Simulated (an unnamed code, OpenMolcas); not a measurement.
CH6GeSi at 11 levels of theory: results, times and hardware

CH6GeSi (SMILES [CH2]1[SiH2][GeH2]1) has 9 atoms, and is taken here as neutral and with spin multiplicity 3, which need not be its ground state. A run at the CCSD(T)/cc-pVDZ level (89 basis functions) finished in 95 s in the unnamed code, on 1 thread of an Arm Neoverse V2.

Neighbour distances include: Ge–Si 2.30 Å, Ge–C 2.01 Å, Si–C 1.88 Å, Ge–H 1.53 Å. Single points, computed with the unnamed code. Settings: cc-pVDZ (89 functions); unrestricted. Each run used 1 thread of an Arm Neoverse V2.

Method   Energy (hartree)  Correlation energy (hartree)  Wall time  Notes
BLYP     −2407.97913       –                             17 s
PBE      −2407.44225       –                             16 s
r²SCAN   −2407.90986       –                             33 s
HF       −2405.41994       –                             12 s
B3LYP    −2408.03534       –                             18 s
HSE06    −2407.52858       –                             26 s
PBE0     −2407.53730       –                             20 s
B2PLYP   −2407.36691       –                             26 s       15 frozen orbitals
MP2      −2405.76745       −0.34751                      10 s       15 frozen orbitals
RPA@PBE  −2406.03113       −0.65255                      30 s       15 frozen orbitals
CCSD(T)  −2405.83148       −0.41154                      95 s       15 frozen orbitals

No ratio to PBE is drawn for the higher levels, because of different settings or searches for a lower state. MP2 gives 84 % of the correlation energy of CCSD(T).

The geometry is the same as above. Single points, run with OpenMolcas 26.06. Settings: cc-pVDZ (89 functions). Each one ran with 1 thread of an Intel Xeon Platinum 8259CL (Cascade Lake).

Method   Energy (hartree)  Dipole (D)  Notes
PBE      −2407.44225       1.00        unrestricted
r²SCAN   −2407.90977       0.98        unrestricted
HF       −2405.41994       0.89        unrestricted
B3LYP    −2408.03534       0.96        unrestricted
CCSD(T)  −2405.83146       –           15 frozen orbitals; restricted open-shell

The CCSD(T) (unnamed code) run was launched with:
    dft run run.yaml --threads 1 --pin off --max-ram 3480MiB --events-out events.jsonl --progress --plain --runs-dir runs

Each time is the wall time of a single run on a shared host, where other jobs can slow it. The times of the unnamed code are those of a development build of December 2026. Unless noted, its times include a search for a lower state from other starts. The results hold for the settings shown, and need not be converged.
